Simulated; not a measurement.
# Timings for CH3F2OSi: HF and r²SCAN

CH3F2OSi has 8 atoms, and is taken here with a charge of +1 and with spin multiplicity 1. A run at the r²SCAN-D4/def2-SVP level (89 basis functions) needed 2.0 s, on 1 thread of an Intel Xeon 6975P-C (Granite Rapids).

Neighbour distances include: Si–C 1.96 Å, C–F 1.34 Å, C–O 1.17 Å, Si–H 1.45 to 1.46 Å. No bond of normal length joins CH2FOSi and HF, which come within 2.23 Å. Single points, run with an electronic-structure code. Hardware for each run: 1 thread of an Intel Xeon 6975P-C (Granite Rapids).

| Method | Basis | Energy (hartree) | HOMO–LUMO gap (eV) | Wall time | Notes |
| --- | --- | --- | --- | --- | --- |
| r²SCAN-D4 | def2-SVP (89 functions) | −603.46451 | 2.98 | 2.0 s | no search from other starts |
| HF | STO-3G (32 functions) | −594.39222 | – | 0.26 s |  |

No ratio is drawn from the two times, since the runs differ in settings.

The r²SCAN-D4/def2-SVP run was launched with `dft run input.yaml --threads 1 --pin off --max-ram 2610MiB --events-out events.jsonl --progress --plain --runs-dir runs`.

Each time is the wall time of a single run on a shared host, where other jobs can slow it. The times of the program are those of a development build of December 2026. Unless noted, its times include a search for a lower state from other starts. Results belong to these settings; their convergence is not shown here.
